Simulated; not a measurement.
# What PBEsol and HSE06 cost for B32As31

The system is a supercell of composition B32As31 with a charge of −2 per cell. A run at the HSE06 level (63 atoms, 1×1×1 shifted k mesh) finished in 48 s, on one NVIDIA GB300 GPU and 8 threads of an Arm Neoverse V2. Every run below took under a minute.

Cell: 63 atoms, edges of 9.536 Å, angles of 90°, 13.76 Å³ per atom. Single point with forces, populations and analysis of states, computed with an electronic-structure code. Settings: plane waves to 420 eV with PAW; a 1×1×1 shifted k mesh; spin-polarised; symmetry off. HSE06 took 48 s on one NVIDIA GB300 GPU and 8 threads of an Arm Neoverse V2. Result: largest force 0.130 eV/Å.

At one k point in this cell, the results of HSE06 may be off.

Starting cell: 63 atoms, edges of 9.536 Å, angles of 90°, 13.76 Å³ per atom. Its atoms' positions may differ from those above. Relaxation of the atoms, run with an electronic-structure code. Further output: populations. Settings: plane waves to 420 eV with PAW; a 1×1×1 shifted k mesh; spin-polarised; symmetry off. PBEsol took 7.7 s on one NVIDIA GB300 GPU and 8 threads of an Arm Neoverse V2. Result: gap 0.24 eV, net moment 3.00 μB.

The HSE06 run was launched with `dft run in.yaml --threads 8 --pin off --max-ram 118750MiB --runs-dir r --events-out ev --progress --plain --backend cuda --devices 0,`.

Times are wall-clock times, each measured once on a host shared with other jobs, which makes it rough. Other jobs may have used the GPU too. The times of the program are those of a development build of December 2026. With spin, its times can include a search for a lower state. Gaps lie between the cell's highest filled and lowest empty level on the k mesh. The results hold for the settings shown, and need not be converged.
